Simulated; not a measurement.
# What r²SCAN and CCSD(T) cost for C3H9NOSi

C3H9NOSi (SMILES NC1OCC1[SiH3]) has 15 atoms, and is taken here as neutral and with spin multiplicity 1. A run at the CCSD(T)/def2-SVP level (133 basis functions) needed 69 s, on 2 threads of an AMD EPYC (Zen 3). Every run below took under five minutes.

Neighbour distances include: Si–C 1.89 Å, C–O 1.43 Å, C–N 1.44 Å, C–C 1.55 Å. Single points, computed with an electronic-structure code. Hardware for each run: 2 threads of an AMD EPYC (Zen 3).

| Method | Basis | Energy (hartree) | Correlation energy (hartree) | Wall time | Notes |
| --- | --- | --- | --- | --- | --- |
| MP2 | def2-TZVPP (323 functions) | −538.22529 | −1.07861 | 35 s | 10 frozen orbitals |
| CCSD(T) | def2-SVP (133 functions) | −537.71842 | −0.96040 | 69 s | 10 frozen orbitals |

No ratio is drawn from the two times, since the runs differ in settings.

Another geometry was used too. Neighbour distances include: Si–C 1.90 Å, C–O 1.42 to 1.43 Å, C–N 1.43 Å, C–C 1.53 to 1.55 Å. Single point, computed with an electronic-structure code. Settings: def2-SVP (133 functions); no search from other starts. r²SCAN-D4 took 6.0 s on 2 threads of an AMD EPYC (Zen 3). Result: energy −538.70798 hartree, HOMO–LUMO gap 6.21 eV.

The CCSD(T)/def2-SVP run was launched with `dft run input.yaml --threads 2 --pin off --max-ram 5220MiB --events-out events.jsonl --progress --plain --runs-dir runs`.

Each time is the wall time of a single run on a shared host, where other jobs can slow it. The times of the program are those of a development build of December 2026. Unless noted, its times include a search for a lower state from other starts. The results hold for the settings shown, and need not be converged.
